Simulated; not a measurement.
# What PBE and CCSD(T) cost for HgBr2

HgBr2 has 3 atoms, and is taken here with a charge of −1 and with spin multiplicity 2. A run at the CCSD(T)/def2-SVPD level (117 basis functions) finished in 21 s, on 4 threads of an Arm Neoverse V1, building on an earlier run. Every run below took under a minute.

Neighbour distances: Hg–Br 2.73 Å. Single points, run with an electronic-structure code. Settings: unrestricted; no search from other starts; core potential. Each run used 4 threads of an Arm Neoverse V1.

| Method | Basis | Energy (hartree) | Correlation energy (hartree) | Wall time | Notes |
| --- | --- | --- | --- | --- | --- |
| PBE-D4 | def2-TZVPD (160 functions) | −5301.22312 | – | 3.1 s | started from an earlier run |
| revPBE-D4 | def2-TZVPD (160 functions) | −5301.60100 | – | 3.1 s | started from an earlier run |
| B97M-V | def2-TZVPD (160 functions) | −5301.01958 | – | 13 s | started from an earlier run |
| r²SCAN-D4 | def2-TZVPD (160 functions) | −5301.99636 | – | 8.0 s | started from an earlier run; also forces |
| PBE0-D4 | def2-TZVPD (160 functions) | −5301.35929 | – | 4.8 s | started from an earlier run |
| r²SCAN0-D4 | def2-TZVPD (160 functions) | −5301.93559 | – | 9.5 s | started from an earlier run |
| ωB97X-V | def2-TZVPD (160 functions) | −5301.44275 | – | 12 s | started from an earlier run |
| PBE0-DH | def2-mTZVP (108 functions) | −5301.05157 | – | 3.8 s | 18 frozen orbitals |
| MP2 | def2-TZVPD (160 functions) | −5298.49725 | −0.99680 | 3.5 s | 18 frozen orbitals; started from an earlier run |
| RPA@PBE | def2-TZVPD (160 functions) | −5298.83314 | −1.39253 | 5.5 s | 18 frozen orbitals; started from an earlier run |
| CCSD(T) | def2-SVPD (117 functions) | −5297.72368 | −0.85123 | 21 s | 18 frozen orbitals; started from an earlier run |

No ratio to PBE-D4/def2-TZVPD is drawn for the higher levels, because of different settings or a start from an earlier run.

The CCSD(T)/def2-SVPD run was launched with `dft run in.yaml --threads 4 --pin off --events-out ev --progress --plain --max-ram 3916MiB`.

Times are wall-clock times, each measured once on a host shared with other jobs, which makes it rough. The times of the program are those of a development build of December 2026. Results belong to these settings; their convergence is not shown here.
